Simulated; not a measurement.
Ga25C3N24H9: results and run times by method

The system is a slab of composition Ga25C3N24H9. A run at the HSE06-D3(BJ) level (61 atoms, 1×1×1 k mesh) needed 17 s, on one NVIDIA H100 GPU and 4 threads of an AMD EPYC 7R13 (Zen 3). Every run below took under a minute.

Cell: 61 atoms, edges of 9.567, 10.370 and 19.182 Å, angles of 90°. Single points, run with an electronic-structure code. Settings: a 1×1×1 k mesh; no spin polarisation. Each one ran with one NVIDIA H100 GPU and 4 threads of an AMD EPYC 7R13 (Zen 3).

Method        Basis        Gap (eV)  Largest force (eV/Å)  Wall time  Notes
PBE-D3(BJ)    PAW, 420 eV  0.83      2.393                 5.6 s      also forces
r²SCAN+rVV10  PAW, 500 eV  1.01      2.873                 18 s       also forces
HSE06-D3(BJ)  PAW, 420 eV  1.80      –                     17 s

No ratio to PBE-D3(BJ) is drawn for r²SCAN+rVV10 or HSE06-D3(BJ), since the runs differ in settings. From PBE-D3(BJ) to HSE06-D3(BJ) the gap goes from 0.83 to 1.80 eV. The forces show that the atoms are well away from equilibrium.

Each time is the wall time of a single run on a shared host, where other jobs can slow it. Other jobs may have used the GPU too. The times of the program are those of a development build of December 2026. Gaps lie between the cell's highest filled and lowest empty level on the k mesh. Results belong to these settings; their convergence is not shown here.
